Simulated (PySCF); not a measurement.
# How long does PBE0 take for C3H4Cl2OSi?

C3H4Cl2OSi (SMILES C#C[SiH](O)C(Cl)Cl) has 11 atoms, and is taken here as neutral and with spin multiplicity 1. An NMR calculation at the PBE0/def2-SVP level (130 basis functions) took 15 s in PySCF, on 1 thread of an Arm Neoverse V1. Every run below took under a minute.

Neighbour distances include: C–Cl 1.78 to 1.79 Å, Si–O 1.65 Å, Si–C 1.83 to 1.91 Å, C–C 1.22 Å. NMR calculations, computed with PySCF 2.14.0 (with in-house routines). Settings: density fitting. Each run used 1 thread of an Arm Neoverse V1.
- BP86 (pcSseg-1, 160 functions): 24 s; mean C shielding 91.6 ppm, mean H shielding 27.63 ppm, HOMO–LUMO gap 5.07 eV
- PBE (pcSseg-1, 160 functions): 25 s; mean C shielding 91.9 ppm, mean H shielding 27.58 ppm, HOMO–LUMO gap 5.05 eV
- BHandHLYP (pcSseg-1, 160 functions): 18 s; mean C shielding 96.8 ppm, mean H shielding 27.93 ppm, HOMO–LUMO gap 9.62 eV
- PBE0 (def2-SVP, 130 functions; also field gradients): 15 s; mean C shielding 112.0 ppm, mean H shielding 27.99 ppm, HOMO–LUMO gap 7.41 eV
- ωB97X-D (pcSseg-1, 160 functions): 25 s; mean C shielding 97.2 ppm, mean H shielding 27.86 ppm, HOMO–LUMO gap 11.02 eV

At the same numerical settings on the same kind of machine, ωB97X-D/pcSseg-1 took about as long as PBE/pcSseg-1. No ratio to PBE/pcSseg-1 is drawn for PBE0/def2-SVP, since the runs differ in settings.

Times are wall-clock times, each measured once on a shared host, where other jobs can slow it. Results belong to these settings; their convergence is not shown here.
